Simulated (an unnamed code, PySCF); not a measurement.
How long does CCSD(T) take for C5H12P?

C5H12P (SMILES C=CC[PH+](C)C) has 18 atoms, and is taken here with a charge of +1 and with spin multiplicity 1. A run at the CCSD(T)/def2-SVP level (148 basis functions) finished in 20 s in the unnamed code, on 4 threads of an Arm Neoverse V2.

Neighbour distances: C–P 1.80 to 1.83 Å, C–C 1.34 to 1.51 Å, P–H 1.41 Å, C–H 1.09 to 1.10 Å. Single points, run with the unnamed code. Hardware for each run: 4 threads of an Arm Neoverse V2.

Method   Basis                       Energy (hartree)  Correlation energy (hartree)  Wall time  Notes
MP2      def2-TZVPP (365 functions)  −537.93642        −0.99992                      7.5 s      10 frozen orbitals
CCSD(T)  def2-SVP (148 functions)    −537.52241        −0.92786                      20 s       10 frozen orbitals

No cost ratio is given, since the runs differ in settings.

Another geometry was used too. Neighbour distances: C–P 1.79 to 1.82 Å, C–C 1.33 to 1.50 Å, P–H 1.41 Å, C–H 1.09 to 1.10 Å. NMR calculation, run with PySCF 2.14.0 (with in-house routines). Settings: pcSseg-1 (169 functions); density fitting; continuum solvent, methanol; PBE0. Result: mean C shielding 122.9 ppm, mean H shielding 27.84 ppm, HOMO–LUMO gap 7.54 eV.

Another geometry was used too. Neighbour distances: C–P 1.80 to 1.82 Å, C–C 1.32 to 1.51 Å, P–H 1.38 Å, C–H 1.08 to 1.09 Å. Single point, computed with the unnamed code. Settings: def2-SVP (148 functions); no search from other starts. r²SCAN-D4 took 1.6 s on 4 threads of an Arm Neoverse V2. Result: energy −538.45569 hartree.

The CCSD(T)/def2-SVP run was launched with:
    dft run input.yaml --threads 4 --pin off --max-ram 7830MiB --events-out events.jsonl --progress --plain --runs-dir runs

Each time is the wall time of a single run on a shared host, where other jobs can slow it. The unnamed code was a development build of December 2026, and later builds may differ in speed. Unless noted, its times include a search for a lower state from other starts. Results belong to these settings; their convergence is not shown here.
